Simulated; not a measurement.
# Timings for CH4NO: PBE, CCSD(T) and more

CH4NO (SMILES NC=[OH+]) has 7 atoms, and is taken here with a charge of +1 and with spin multiplicity 1. A run at the CCSD(T)/def2-QZVPP level (288 basis functions) needed 11 min, on 4 threads of an Intel Xeon at 2.5 GHz (Skylake/Cascade Lake).

Neighbour distances include: C–O 1.28 Å, C–N 1.29 Å, O–H 0.97 Å, N–H 1.01 Å. Single points, computed with an electronic-structure code. Each one ran with 4 threads of an Intel Xeon at 2.5 GHz (Skylake/Cascade Lake).

| Method | Basis | Energy (hartree) | Correlation energy (hartree) | Wall time | Notes |
| --- | --- | --- | --- | --- | --- |
| LDA | def2-TZVPP | −168.93855 | – | 0.82 s |  |
| PBE-D4 | def2-TZVPP | −170.10435 | – | 1.4 s |  |
| r²SCAN-D4 | def2-TZVPP | −170.20559 | – | 1.8 s |  |
| B3LYP-D4 | def2-TZVPP | −170.30277 | – | 1.6 s |  |
| PBE0-D4 | def2-SVP (62 functions) | −169.91077 | – | 0.75 s |  |
| ωB97M-V | def2-TZVPP | −170.23242 | – | 4.0 s |  |
| B2PLYP | def2-TZVPP | −170.16923 | – | 2.9 s | 3 frozen orbitals |
| CCSD(T) | def2-TZVPP | −169.97535 | −0.62977 | 12 s | 3 frozen orbitals |
| CCSD(T) | def2-QZVPP (288 functions) | −170.02268 | −0.66948 | 11 min | 3 frozen orbitals |

At the same numerical settings on the same kind of machine, ωB97M-V/def2-TZVPP took about 2.9 times as long as PBE-D4/def2-TZVPP, B2PLYP/def2-TZVPP about 2.1 times and CCSD(T)/def2-TZVPP about 9.1 times. No ratio to PBE-D4/def2-TZVPP is drawn for PBE0-D4/def2-SVP or CCSD(T)/def2-QZVPP, since the runs differ in settings.

The CCSD(T)/def2-QZVPP run was launched with `dft run input.yaml --threads 4 --pin off --max-ram 10240MiB --backend cpu --events-out ev --progress --plain --runs-dir out`.

Times are wall-clock times, each measured once on a host shared with other jobs, which makes it rough. The program was a development build of December 2026, and later builds may differ in speed. Unless noted, its times include a search for a lower state from other starts. Results belong to these settings; their convergence is not shown here.
